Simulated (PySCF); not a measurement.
# The cost of calculations on C6H9NO2

C6H9NO2 (SMILES [H]N=CC1COCCC1=O) has 18 atoms, and is taken here as neutral and with spin multiplicity 1. An NMR calculation at the PBE0/pcSseg-1 level (198 basis functions) took 25 s in PySCF, on 1 thread of an Arm Neoverse V2. Every run below took under a minute.

Neighbour distances include: C–O 1.20 to 1.40 Å, C–N 1.25 Å, C–C 1.50 to 1.55 Å, N–H 1.02 Å. NMR calculations with field gradients, run with PySCF 2.14.0 (with in-house routines). Settings: density fitting. Each one ran with 1 thread of an Arm Neoverse V2.
- LC-ωPBE (MINI, 54 functions): 13 s; mean C shielding 148.8 ppm, mean H shielding 25.48 ppm, HOMO–LUMO gap 11.27 eV
- PBE0 (pcSseg-1, 198 functions): 25 s; mean C shielding 78.4 ppm, mean H shielding 26.95 ppm, HOMO–LUMO gap 6.30 eV

No cost ratio is given, since the runs differ in settings.

Each time is the wall time of a single run on a shared host, where other jobs can slow it. Results belong to these settings; their convergence is not shown here.
